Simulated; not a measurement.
Timings for Cu8I3Br5: PBEsol and HSE06

The system is a periodic cell of composition Cu8I3Br5. A run at the HSE06 level (64 atoms, 1×1×1 k mesh) took 37 s, on one NVIDIA GB200 GPU and 8 threads of an Arm Neoverse V2.

Cell: 64 atoms, space group P1, edges of 11.444 Å, angles of 90°, 23.42 Å³ per atom. Single point with forces, populations and analysis of states, run with an electronic-structure code. Settings: plane waves to 420 eV with PAW; a 1×1×1 k mesh; no spin polarisation. HSE06 took 37 s on one NVIDIA GB200 GPU and 8 threads of an Arm Neoverse V2. Result: gap 2.37 eV, largest force 0.063 eV/Å.

Starting cell: 64 atoms, space group P1, edges of 11.439 Å, angles of 90°, 23.39 Å³ per atom. Relaxation of the atoms and part of the cell, computed with an electronic-structure code. Further output: populations. Settings: plane waves to 420 eV with PAW; a 1×1×1 shifted k mesh; no spin polarisation; symmetry off. PBEsol took 6.5 s on one NVIDIA GB200 GPU and 8 threads of an Arm Neoverse V2. Result: relaxed volume 23.42 Å³/atom, gap 1.55 eV.

The HSE06 run was launched with:
    dft run in.yaml --threads 8 --pin off --max-ram 118750MiB --runs-dir r --events-out ev --progress --plain --backend cuda --devices 0, --max-vram 170GiB

Times are wall-clock times, each measured once on a host shared with other jobs, which makes it rough. Other jobs may have used the GPU too. The program was a development build of December 2026, and later builds may differ in speed. Gaps are read on the k mesh, which can miss the band edges. The results hold for the settings shown, and need not be converged.
